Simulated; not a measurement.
# How long does PBE0 take for BSnHO?

BSnHO (SMILES O=[B][SnH]) has 4 atoms, and is taken here as neutral and with spin multiplicity 3, which need not be its ground state. A run at the PBE0/def2-TZVPD level (142 basis functions) needed 3.6 s, on 2 threads of an Arm Neoverse V1. Every run below took under ten seconds.

Neighbour distances: B–Sn 2.31 Å, B–O 1.21 Å, Sn–H 1.77 Å. Single point, computed with an electronic-structure code. Settings: def2-TZVPD (142 functions); unrestricted; core potential. PBE0 took 3.6 s on 2 threads of an Arm Neoverse V1. Result: energy −314.86593 hartree.

Another geometry was used too. Neighbour distances: B–Sn 2.33 Å, B–O 1.19 Å, Sn–H 1.79 Å. Single point, run with an electronic-structure code. Settings: def2-SVP (59 functions); unrestricted; no search from other starts; core potential. r²SCAN-D4 took 1.6 s on 2 threads of an Arm Neoverse V1. Result: energy −314.88203 hartree.

The PBE0/def2-TZVPD run was launched with `dft run input.yaml --threads 2 --pin off --max-ram 4350MiB --events-out events.jsonl --progress --plain --runs-dir runs`.

Times are wall-clock times, each measured once on a host shared with other jobs, which makes it rough. The program was a development build of December 2026, and later builds may differ in speed. Unless noted, its times include a search for a lower state from other starts. The results hold for the settings shown, and need not be converged.
